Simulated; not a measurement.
# What HF and r²SCAN cost for BSnClF

BSnClF (SMILES [F][Sn][B]Cl) has 4 atoms, and is taken here as neutral and with spin multiplicity 2. A run at the r²SCAN-D4/def2-SVP level (72 basis functions) took 8.4 s, on 1 thread of an AMD EPYC (Zen 3). Every run below took under a minute.

Neighbour distances: Sn–F 2.08 Å, B–Sn 2.28 Å, B–Cl 1.61 Å. Single points, computed with an electronic-structure code. Settings: unrestricted. Hardware for each run: 1 thread of an AMD EPYC (Zen 3).

| Method | Basis | Energy (hartree) | Wall time | Notes |
| --- | --- | --- | --- | --- |
| r²SCAN-D4 | def2-SVP (72 functions) | −798.93026 | 8.4 s | no search from other starts; core potential |
| HF | STO-3G (46 functions) | −6540.17623 | 21 s |  |

No cost ratio is given, since the runs differ in settings.

The r²SCAN-D4/def2-SVP run was launched with `dft run input.yaml --threads 1 --pin off --max-ram 2610MiB --events-out events.jsonl --progress --plain --runs-dir runs`.

Each time is the wall time of a single run on a shared host, where other jobs can slow it. The times of the program are those of a development build of December 2026. Unless noted, its times include a search for a lower state from other starts. The results hold for the settings shown, and need not be converged.
